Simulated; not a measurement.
# C3H6OS2 at 8 levels of theory: results, times and hardware

C3H6OS2 (SMILES COC(=S)SC) has 12 atoms, and is taken here as neutral and with spin multiplicity 1. A run at the CCSD(T)/def2-TZVPP level (292 basis functions) took 10 s, on one NVIDIA H100 GPU and 2 threads of an AMD EPYC 7R13 (Zen 3). Every run below took under a minute.

Neighbour distances: C–S 1.63 to 1.79 Å, C–O 1.33 to 1.42 Å, C–H 1.09 Å. Single points, computed with an electronic-structure code. Each one ran with one NVIDIA H100 GPU and 2 threads of an AMD EPYC 7R13 (Zen 3).

| Method | Basis | Energy (hartree) | Correlation energy (hartree) | HOMO–LUMO gap (eV) | Dipole (D) | Wall time | Notes |
| --- | --- | --- | --- | --- | --- | --- | --- |
| PBE-D4 | def2-TZVPP (292 functions) | −989.06304 | – | 3.27 | 3.38 | 4.9 s | also forces |
| r²SCAN-D4 | def2-TZVPP (292 functions) | −989.46801 | – | 3.60 | 3.52 | 6.0 s | also forces |
| PBE0-D4 | def2-TZVPP (292 functions) | −989.13272 | – | 5.27 | – | 5.5 s |  |
| ωB97M-V | def2-TZVPP (292 functions) | −989.49887 | – | 9.53 | 3.56 | 10 s | also forces |
| ωB97X-V | def2-TZVPP (292 functions) | −989.43987 | – | 9.71 | – | 8.0 s |  |
| B2PLYP | def2-TZVPP (292 functions) | −989.21165 | – | – | – | 6.5 s | 14 frozen orbitals |
| MP2 | def2-QZVPP (548 functions) | −988.29914 | −1.17673 | – | – | 7.5 s | 14 frozen orbitals |
| CCSD(T) | def2-TZVPP (292 functions) | −988.28699 | −1.19589 | – | – | 10 s | 14 frozen orbitals |

No ratio to PBE-D4/def2-TZVPP is drawn for the higher levels, because of different settings or a GPU on a shared host.

The CCSD(T)/def2-TZVPP run was launched with `dft run in.yaml --threads 2 --pin off --events-out ev --progress --plain --max-ram 22528MiB --backend cuda --devices 0, --max-vram 18GiB`.

Times are wall-clock times, each measured once on a host shared with other jobs, which makes it rough. Other jobs may have used the GPU too. The times of the program are those of a development build of December 2026. Unless noted, its times include a search for a lower state from other starts. Results belong to these settings; their convergence is not shown here.
